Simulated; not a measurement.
# What LDA and CCSD(T) cost for CH2FGaO

CH2FGaO has 6 atoms, and is taken here as neutral and with spin multiplicity 1. A run at the CCSD(T)/def2-TZVPP level (169 basis functions) took 66 s, on 2 threads of an Arm Neoverse V1.

Neighbour distances: Ga–O 1.85 Å, C–F 1.41 Å, C–O 1.35 Å, C–H 1.10 Å. Single points, run with an electronic-structure code. Each run used 2 threads of an Arm Neoverse V1.

| Method | Basis | Energy (hartree) | Correlation energy (hartree) | HOMO–LUMO gap (eV) | Dipole (D) | Wall time | Notes |
| --- | --- | --- | --- | --- | --- | --- | --- |
| LDA | def2-TZVPP (169 functions) | −2134.80056 | – | 4.34 | – | 1.1 s |  |
| BLYP-D4 | def2-TZVPP (169 functions) | −2139.41045 | – | 4.33 | – | 1.9 s |  |
| B97M-V | def2-TZVPP (169 functions) | −2138.92147 | – | 4.55 | – | 9.5 s |  |
| r²SCAN-D4 | def2-TZVPP (169 functions) | −2139.24021 | – | 4.79 | 0.75 | 4.7 s | also forces |
| HSE06-D4 | def2-TZVPP (169 functions) | −2138.87060 | – | 5.37 | – | 3.1 s |  |
| PBE0-D4 | def2-TZVPP (169 functions) | −2138.88068 | – | 6.14 | – | 2.7 s |  |
| r²SCANh-D4 | def2-TZVPP (169 functions) | −2139.21637 | – | 5.45 | – | 5.5 s |  |
| PBE-QIDH | def2-TZVPP (169 functions) | −2138.50596 | – | – | – | 5.5 s | 12 frozen orbitals |
| MP2 | def2-QZVPP (320 functions) | −2137.91320 | −1.15418 | – | – | 17 s | 12 frozen orbitals |
| RPA@PBE | def2-TZVPP (169 functions) | −2137.94923 | −1.30624 | – | – | 5.5 s | 12 frozen orbitals |
| CCSD(T) | def2-TZVPP (169 functions) | −2137.60072 | −0.89143 | – | – | 66 s | 12 frozen orbitals |

At the same numerical settings on the same kind of machine, PBE-QIDH/def2-TZVPP took about 4.8 times as long as LDA/def2-TZVPP, RPA@PBE/def2-TZVPP about 4.8 times and CCSD(T)/def2-TZVPP about 57 times. No ratio to LDA/def2-TZVPP is drawn for r²SCAN-D4/def2-TZVPP or MP2/def2-QZVPP, since the runs differ in settings.

The CCSD(T)/def2-TZVPP run was launched with `dft run in.yaml --threads 2 --pin off --events-out ev --progress --plain --max-ram 4352MiB`.

Each time is the wall time of a single run on a host shared with other jobs, which makes it rough. The program was a development build of December 2026, and later builds may differ in speed. Unless noted, its times include a search for a lower state from other starts. The results hold for the settings shown, and need not be converged.
